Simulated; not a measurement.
# CuNH3Br3 at 3 levels of theory: results, times and hardware

CuNH3Br3 has 8 atoms, and is taken here as neutral and with spin multiplicity 1. A run at the B3LYP-D4/def2-TZVPD level (283 basis functions) took 18 s, on 4 threads of an Arm Neoverse V2, building on an earlier run.

Neighbour distances: Cu–Br 2.38 to 2.47 Å, Cu–N 2.07 Å, N–H 1.02 to 1.03 Å. Single points, computed with an electronic-structure code. Settings: def2-TZVPD (283 functions); no search from other starts. Each one ran with 4 threads of an Arm Neoverse V2.

| Method | Energy (hartree) | HOMO–LUMO gap (eV) | Wall time | Notes |
| --- | --- | --- | --- | --- |
| PBE-D4 | −9418.22426 | 0.23 | 7.5 s | started from an earlier run |
| B3LYP-D4 | −9419.81813 | 1.50 | 18 s | started from an earlier run |
| PBE0-D4 | −9418.46371 | 1.85 | 17 s |  |

No ratio to PBE-D4 is drawn for B3LYP-D4 or PBE0-D4, because of different settings or a start from an earlier run.

The B3LYP-D4 run was launched with `dft run in.yaml --threads 4 --pin off --events-out ev --progress --plain --max-ram 4787MiB`.

Times are wall-clock times, each measured once on a shared host, where other jobs can slow it. The program was a development build of December 2026, and later builds may differ in speed. Results belong to these settings; their convergence is not shown here.
